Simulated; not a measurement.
# Timings for C18H4F10S4: PBE, B3LYP and more

C18H4F10S4 has 36 atoms, and is taken here with a charge of −1 and with spin multiplicity 2. A run at the B3LYP-D4/def2-TZVP level (1040 basis functions) finished in 17 s, on one NVIDIA H100 GPU and 2 threads of an AMD EPYC 7R13 (Zen 3), building on an earlier run.

Neighbour distances: C–S 1.74 to 1.76 Å, C–F 1.33 to 1.36 Å, C–C 1.38 to 1.50 Å, C–H 1.10 Å. Single points, computed with an electronic-structure code. Settings: def2-TZVP (1040 functions); unrestricted; no search from other starts; density fitting. Each one ran with one NVIDIA H100 GPU and 2 threads of an AMD EPYC 7R13 (Zen 3).

| Method | Energy (hartree) | Wall time | Notes |
| --- | --- | --- | --- |
| PBE-D4 | −3277.96535 | 15 s | started from an earlier run |
| B3LYP-D4 | −3280.45166 | 17 s | started from an earlier run |
| PBE0-D4 | −3278.08176 | 23 s |  |

No ratio to PBE-D4 is drawn for B3LYP-D4 or PBE0-D4, because of different settings or a start from an earlier run.

The B3LYP-D4 run was launched with `dft run in.yaml --threads 2 --pin off --events-out ev --progress --plain --max-ram 32768MiB --backend cuda --devices 0, --max-vram 18GiB`.

Each time is the wall time of a single run on a host shared with other jobs, which makes it rough. Other jobs may have used the GPU too. The times of the program are those of a development build of December 2026. Results belong to these settings; their convergence is not shown here.
